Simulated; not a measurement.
# C4H5: results and run times by method

C4H5 (SMILES C1[C]2CC12) has 9 atoms, and is taken here as neutral and with spin multiplicity 2. A run at the r²SCAN-D4/def2-SVP level (81 basis functions) finished in 7.2 s, on 1 thread of an Intel Xeon at 2.5 GHz (Skylake/Cascade Lake). Every run below took under ten seconds.

Neighbour distances: C–C 1.45 to 1.53 Å, C–H 1.07 to 1.09 Å. Single points, run with an electronic-structure code. Settings: unrestricted. Each run used 1 thread of an Intel Xeon at 2.5 GHz (Skylake/Cascade Lake).
- r²SCAN-D4 (def2-SVP, 81 functions; no search from other starts): 7.2 s; energy −155.05580 hartree
- HF (STO-3G, 25 functions): 0.89 s; energy −152.33917 hartree

No cost ratio is given, since the runs differ in settings.

The r²SCAN-D4/def2-SVP run was launched with `dft run input.yaml --threads 1 --pin off --max-ram 2610MiB --events-out events.jsonl --progress --plain --runs-dir runs`.

Times are wall-clock times, each measured once on a shared host, where other jobs can slow it. The program was a development build of December 2026, and later builds may differ in speed. Unless noted, its times include a search for a lower state from other starts. Results belong to these settings; their convergence is not shown here.
